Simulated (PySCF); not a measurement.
# Timings for C7H18AlP: KT2 and PBE0

C7H18AlP (SMILES CCC1CC[P+](C)([AlH3-])C1) has 27 atoms, and is taken here as neutral and with spin multiplicity 1. An NMR calculation at the PBE0/pcSseg-1 level (257 basis functions) finished in 68 s in PySCF, on 1 thread of an Intel Xeon Platinum 8488C (Sapphire Rapids). Every run below took under five minutes.

Neighbour distances include: Al–P 2.45 Å, C–P 1.83 to 1.85 Å, C–C 1.52 to 1.54 Å, Al–H 1.61 Å. NMR calculations, run with PySCF 2.14.0 (with in-house routines). Settings: pcSseg-1 (257 functions); density fitting. Each one ran with 1 thread of an Intel Xeon Platinum 8488C (Sapphire Rapids).

| Method | Mean C shielding (ppm) | Mean H shielding (ppm) | HOMO–LUMO gap (eV) | Wall time | Notes |
| --- | --- | --- | --- | --- | --- |
| KT2 | 152.7 | 29.37 | 5.58 | 86 s |  |
| PBE0 | 156.1 | 29.50 | 8.19 | 68 s | continuum solvent, methanol |

No ratio is drawn from the two times, since the runs differ in settings.

Times are wall-clock times, each measured once on a shared host, where other jobs can slow it. Results belong to these settings; their convergence is not shown here.
